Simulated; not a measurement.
Timings for GePH3: PBE, CCSDTQ and more

GePH3 has 5 atoms, and is taken here as neutral and with spin multiplicity 1. A run at the CCSDTQ/cc-pVDZ level (60 basis functions) finished in 39 s, on one NVIDIA H100 GPU and 2 threads of an AMD EPYC 7R13 (Zen 3). Every run below took under a minute.

Neighbour distances: Ge–P 2.30 Å, Ge–H 1.59 Å, P–H 1.41 Å. Single points, run with an electronic-structure code.

Method    Basis                    Energy (hartree)  Correlation energy (hartree)  Wall time  Hardware                                            Notes
PBE       cc-pVTZ (119 functions)  −2419.69980       –                             2.8 s      1 thread, AMD EPYC 7R13 (Zen 3)                     unrestricted
B97M-V    cc-pVTZ (119 functions)  −2419.70069       –                             14 s       1 thread, AMD EPYC 7R13 (Zen 3)                     unrestricted
r²SCAN    cc-pVTZ (119 functions)  −2420.13728       –                             7.5 s      1 thread, AMD EPYC 7R13 (Zen 3)                     unrestricted
HF        cc-pVTZ (119 functions)  −2417.87352       –                             9.5 s      1 thread, AMD EPYC 7R13 (Zen 3)                     unrestricted
B3LYP     cc-pVTZ (119 functions)  −2420.24976       –                             4.5 s      1 thread, AMD EPYC 7R13 (Zen 3)                     unrestricted
PBE0      cc-pVTZ (119 functions)  −2419.78264       –                             4.6 s      1 thread, AMD EPYC 7R13 (Zen 3)                     unrestricted
ωB97M-V   cc-pVTZ (119 functions)  −2420.03065       –                             15 s       1 thread, AMD EPYC 7R13 (Zen 3)                     unrestricted
B2PLYP    cc-pVTZ (119 functions)  −2419.63683       –                             9.0 s      1 thread, AMD EPYC 7R13 (Zen 3)                     19 frozen orbitals; unrestricted
RPA@PBE   cc-pVTZ (119 functions)  −2418.33259       −0.49804                      4.5 s      1 thread, AMD EPYC 7R13 (Zen 3)                     19 frozen orbitals; unrestricted
CCSD(T)   cc-pVTZ (119 functions)  −2418.18099       −0.30770                      5.0 s      1 thread, AMD EPYC 7R13 (Zen 3)                     19 frozen orbitals
CCSDT(Q)  cc-pVTZ (119 functions)  −2418.18316       −0.30987                      17 s       1 × NVIDIA H100 + 2 threads, AMD EPYC 7R13 (Zen 3)  19 frozen orbitals
CCSDTQ    cc-pVDZ (60 functions)   −2418.03977       −0.25348                      39 s       1 × NVIDIA H100 + 2 threads, AMD EPYC 7R13 (Zen 3)  19 frozen orbitals

No ratio to PBE/cc-pVTZ is drawn for the higher levels, because of different hardware or settings or searches for a lower state. CCSDT(Q)/cc-pVTZ lies 2.17 millihartree below CCSD(T)/cc-pVTZ.

The CCSDTQ/cc-pVDZ run was launched with:
    dft run in.yaml --threads 2 --pin off --events-out ev --progress --plain --max-ram 24576MiB --backend cuda --devices 0, --max-vram 18GiB

Each time is the wall time of a single run on a shared host, where other jobs can slow it. Other jobs may have used the GPU too. The times of the program are those of a development build of December 2026. Unless noted, its times include a search for a lower state from other starts. Results belong to these settings; their convergence is not shown here.
